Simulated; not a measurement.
CH5BF2Si: results and run times by method

CH5BF2Si (SMILES BC(F)[SiH2]F) has 10 atoms, and is taken here as neutral and with spin multiplicity 1. A run at the CCSD(T)/def2-TZVPP level (236 basis functions) took 1.9 min, on 4 threads of an Arm Neoverse V2. Every run below took under five minutes.

Neighbour distances include: Si–F 1.60 Å, Si–C 1.92 Å, C–F 1.40 Å, B–C 1.52 Å. Single points, run with an electronic-structure code. Each run used 4 threads of an Arm Neoverse V2.

Method     Basis                       Energy (hartree)  Correlation energy (hartree)  HOMO–LUMO gap (eV)  Dipole (D)  Wall time  Notes
PBE-D4     def2-TZVPP (236 functions)  −554.85363        –                             4.48                0.36        1.9 s      also forces
r²SCAN-D4  def2-TZVPP (236 functions)  −555.14226        –                             5.13                0.34        3.8 s      also forces
PBE0-D4    def2-TZVPP (236 functions)  −554.89598        –                             6.89                –           2.3 s
ωB97M-V    def2-TZVPP (236 functions)  −555.18502        –                             11.09               0.35        9.5 s      also forces
ωB97X-V    def2-TZVPP (236 functions)  −555.16468        –                             11.45               –           6.5 s
B2PLYP     def2-TZVPP (236 functions)  −555.00329        –                             –                   –           4.4 s      9 frozen orbitals
MP2        def2-QZVPP (448 functions)  −554.41806        −0.96277                      –                   –           17 s       9 frozen orbitals
CCSD(T)    def2-TZVPP (236 functions)  −554.38955        −0.95578                      –                   –           1.9 min    9 frozen orbitals

At the same numerical settings on the same kind of machine, r²SCAN-D4/def2-TZVPP took about 1.9 times as long as PBE-D4/def2-TZVPP, and ωB97M-V/def2-TZVPP about 4.9 times. No ratio to PBE-D4/def2-TZVPP is drawn for the other higher levels, since the runs differ in settings.

The CCSD(T)/def2-TZVPP run was launched with:
    dft run in.yaml --threads 4 --pin off --events-out ev --progress --plain --max-ram 10444MiB

Times are wall-clock times, each measured once on a shared host, where other jobs can slow it. The program was a development build of December 2026, and later builds may differ in speed. Unless noted, its times include a search for a lower state from other starts. The results hold for the settings shown, and need not be converged.
